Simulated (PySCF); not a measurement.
# C3H8NO: results and run times by method

C3H8NO (SMILES CCC(=[NH2+])O) has 13 atoms, and is taken here with a charge of +1 and with spin multiplicity 1. A TDDFT calculation at the PBE0/def2-SVPD level (167 basis functions) needed 22 s in PySCF, on 1 thread of an Arm Neoverse N1.

Neighbour distances include: C–O 1.29 Å, C–N 1.30 Å, C–C 1.49 to 1.52 Å, O–H 0.97 Å. TDDFT calculation with polarisability, run with PySCF 2.14.0 (with in-house routines). Settings: def2-SVPD (167 functions); density fitting. PBE0 (6 singlets) took 22 s on 1 thread of an Arm Neoverse N1. Result: lowest singlet excitation 7.49 eV, HOMO–LUMO gap 8.44 eV.

The geometry is the same as above. Single point, run with PySCF 2.14.0 (with in-house routines). Settings: def2-TZVP (203 functions); density fitting; continuum solvent, water. ωB97X-D3(BJ) took 14 s on 1 thread of an Arm Neoverse N1. Result: energy −249.17498 hartree, HOMO–LUMO gap 13.38 eV.

Times are wall-clock times, each measured once on a shared host, where other jobs can slow it. The results hold for the settings shown, and need not be converged.
